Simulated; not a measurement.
# Timings for CH3BSi: HF and r²SCAN

CH3BSi (SMILES [BH][Si+]=C) has 6 atoms, and is taken here with a charge of +1 and with spin multiplicity 2. A run at the r²SCAN-D4/def2-SVP level (61 basis functions) finished in 3.0 s, on 1 thread of an Arm Neoverse V1. Every run below took under ten seconds.

Neighbour distances: Si–C 1.76 Å, B–Si 1.84 Å, C–H 1.09 Å, B–H 1.15 Å. Single points, run with an electronic-structure code. Settings: unrestricted. Each one ran with 1 thread of an Arm Neoverse V1.

| Method | Basis | Energy (hartree) | Wall time | Notes |
| --- | --- | --- | --- | --- |
| r²SCAN-D4 | def2-SVP (61 functions) | −353.57811 | 3.0 s | no search from other starts |
| HF | STO-3G (22 functions) | −348.75049 | 0.42 s |  |

No cost ratio is given, since the runs differ in settings. ⟨S²⟩ of the unrestricted determinant reaches 1.55, against 0.75 for a pure spin state.

The r²SCAN-D4/def2-SVP run was launched with `dft run input.yaml --threads 1 --pin off --max-ram 2610MiB --events-out events.jsonl --progress --plain --runs-dir runs`.

Each time is the wall time of a single run on a shared host, where other jobs can slow it. The program was a development build of December 2026, and later builds may differ in speed. Unless noted, its times include a search for a lower state from other starts. The results hold for the settings shown, and need not be converged.
